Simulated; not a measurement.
# C3H7BS at 8 levels of theory: results, times and hardware

C3H7BS (SMILES B1CCCS1) has 12 atoms, and is taken here as neutral and with spin multiplicity 1. A run at the CCSD(T)/def2-TZVPP level (264 basis functions) finished in 3.0 min, on 4 threads of an Arm Neoverse V1. Every run below took under five minutes.

Neighbour distances include: C–S 1.83 Å, B–S 1.77 Å, C–C 1.52 to 1.53 Å, B–C 1.57 Å. Single points, computed with an electronic-structure code. Hardware for each run: 4 threads of an Arm Neoverse V1.

| Method | Basis | Energy (hartree) | Correlation energy (hartree) | HOMO–LUMO gap (eV) | Dipole (D) | Wall time | Notes |
| --- | --- | --- | --- | --- | --- | --- | --- |
| PBE-D4 | def2-TZVPP (264 functions) | −541.29878 | – | 4.72 | 1.88 | 2.8 s | also forces |
| r²SCAN-D4 | def2-TZVPP (264 functions) | −541.55380 | – | 5.25 | 1.95 | 5.5 s | also forces |
| B3LYP-D4 | def2-TZVPP (264 functions) | −541.71178 | – | 6.37 | 1.84 | 5.5 s | also forces |
| PBE0-D4 | def2-TZVPP (264 functions) | −541.35944 | – | 6.79 | – | 3.0 s |  |
| ωB97X-V | def2-TZVPP (264 functions) | −541.57375 | – | 11.26 | – | 9.0 s |  |
| B2PLYP | def2-TZVPP (264 functions) | −541.40120 | – | – | – | 6.5 s | 9 frozen orbitals |
| MP2 | def2-QZVPP (508 functions) | −540.84651 | −0.84086 | – | – | 30 s | 9 frozen orbitals |
| CCSD(T) | def2-TZVPP (264 functions) | −540.86399 | −0.87580 | – | – | 3.0 min | 9 frozen orbitals |

With matching settings and hardware, r²SCAN-D4/def2-TZVPP took about 2.0 times as long as PBE-D4/def2-TZVPP, and B3LYP-D4/def2-TZVPP about 2.0 times. No ratio to PBE-D4/def2-TZVPP is drawn for the other higher levels, since the runs differ in settings.

The CCSD(T)/def2-TZVPP run was launched with `dft run in.yaml --threads 4 --pin off --events-out ev --progress --plain --max-ram 10444MiB`.

Each time is the wall time of a single run on a host shared with other jobs, which makes it rough. The program was a development build of December 2026, and later builds may differ in speed. Unless noted, its times include a search for a lower state from other starts. Results belong to these settings; their convergence is not shown here.
